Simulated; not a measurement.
# What HF and r²SCAN cost for BSiH7SeO

BSiH7SeO (SMILES [BH3-][OH+][Se][SiH3]) has 11 atoms, and is taken here as neutral and with spin multiplicity 1. A run at the r²SCAN-D4/def2-SVP level (113 basis functions) took 2.0 s, on 2 threads of an Arm Neoverse V1. Every run below took under ten seconds.

Neighbour distances include: Si–Se 2.30 Å, Se–O 1.93 Å, B–O 1.63 Å, Si–H 1.45 to 1.46 Å. Single points, computed with an electronic-structure code. Each one ran with 2 threads of an Arm Neoverse V1.

| Method | Basis | Energy (hartree) | Wall time | Notes |
| --- | --- | --- | --- | --- |
| r²SCAN-D4 | def2-SVP (113 functions) | −2794.72747 | 2.0 s | no search from other starts |
| HF | STO-3G (44 functions) | −2761.44555 | 0.24 s |  |

No ratio is drawn from the two times, since the runs differ in settings.

The r²SCAN-D4/def2-SVP run was launched with `dft run input.yaml --threads 2 --pin off --max-ram 4350MiB --events-out events.jsonl --progress --plain --runs-dir runs`.

Each time is the wall time of a single run on a host shared with other jobs, which makes it rough. The program was a development build of December 2026, and later builds may differ in speed. Unless noted, its times include a search for a lower state from other starts. Results belong to these settings; their convergence is not shown here.
